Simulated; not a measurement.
# Timings for CH5AlO: PBE, CCSD(T) and more

CH5AlO has 8 atoms, and is taken here with a charge of +1 and with spin multiplicity 2. A run at the CCSD(T)/def2-TZVPP level (174 basis functions) finished in 76 s, on 4 threads of an Arm Neoverse V2. Every run below took under five minutes.

Neighbour distances: Al–O 1.69 Å, C–O 1.40 Å, Al–H 1.58 to 1.59 Å, C–H 1.09 to 1.10 Å. Single points, computed with an electronic-structure code. Settings: unrestricted. Hardware for each run: 4 threads of an Arm Neoverse V2.

| Method | Basis | Energy (hartree) | Correlation energy (hartree) | Wall time | Notes |
| --- | --- | --- | --- | --- | --- |
| PBE-D4 | def2-TZVPP (174 functions) | −358.20239 | – | 4.3 s |  |
| r²SCAN-D4 | def2-TZVPP (174 functions) | −358.38372 | – | 9.5 s |  |
| B3LYP-D4 | def2-TZVPP (174 functions) | −358.50551 | – | 4.1 s |  |
| PBE0-D4 | def2-TZVPP (174 functions) | −358.21970 | – | 4.2 s |  |
| ωB97M-V | def2-TZVPP (174 functions) | −358.38603 | – | 16 s |  |
| B2PLYP | def2-TZVPP (174 functions) | −358.25259 | – | 14 s | 7 frozen orbitals |
| MP2 | def2-QZVPP (334 functions) | −357.77664 | −0.46575 | 33 s | 7 frozen orbitals |
| CCSD(T) | def2-TZVPP (174 functions) | −357.79200 | −0.49446 | 76 s | 7 frozen orbitals |

No ratio to PBE-D4/def2-TZVPP is drawn for the higher levels, because of different settings or searches for a lower state.

The CCSD(T)/def2-TZVPP run was launched with `dft run in.yaml --threads 4 --pin off --events-out ev --progress --plain --max-ram 10444MiB`.

Each time is the wall time of a single run on a shared host, where other jobs can slow it. The program was a development build of December 2026, and later builds may differ in speed. Unless noted, its times include a search for a lower state from other starts. Results belong to these settings; their convergence is not shown here.
